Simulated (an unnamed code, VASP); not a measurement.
# The cost of calculations on AcSe2

The system is a crystal of composition AcSe2. A run at the HSE06 level (3 atoms, 6×6×4 k mesh) needed 84 min in VASP, with 1 MPI rank on an AMD EPYC (Zen 5).

Cell: 3 atoms, space group P-3m1, edges of 4.779, 4.779 and 5.835 Å, angles of 90°, 90° and 120°, 38.47 Å³ per atom. Single points with forces and stress, computed with VASP 6.6.1. Settings: no spin polarisation.
- r²SCAN (plane waves to 800 eV with PAW (Ac, Se); 8×8×6 mesh; also fields on a grid): 18 min with 1 MPI rank on an AMD EPYC (Zen 4); no gap, pressure −1.1 GPa, largest force 0.009 eV/Å
- HSE06 (plane waves to 400 eV with PAW (Ac, Se); 6×6×4 mesh): 84 min with 1 MPI rank on an AMD EPYC (Zen 5); no gap, pressure −1.4 GPa, largest force 0.086 eV/Å

No cost ratio is given, since the runs differ in hardware and settings. The times of r²SCAN and HSE06 include a first step with PBE, which took 3.5 min and 29 s.

Another cell: 3 atoms, space group P-3m1, edges of 4.750, 4.750 and 5.502 Å, angles of 90°, 90° and 120°, 35.84 Å³ per atom. Single points with forces, stress and populations, computed with the unnamed code. Settings: plane waves to 600 eV with PAW; an 8×8×6 k mesh; no spin polarisation. Each one ran with 2 threads of an Arm Neoverse V2.
- PBEsol: no gap, pressure −2.0 GPa, largest force 0.112 eV/Å
- r²SCAN (also fields on a grid): no gap, pressure −0.1 GPa, largest force 0.002 eV/Å

Each step of the HSE06 run was launched with `mpirun -np 1 vasp_std > vasp.out`.

Each time is the wall time of a single run on a shared host, where other jobs can slow it. The unnamed code was a development build of December 2026. Results belong to these settings; their convergence is not shown here.
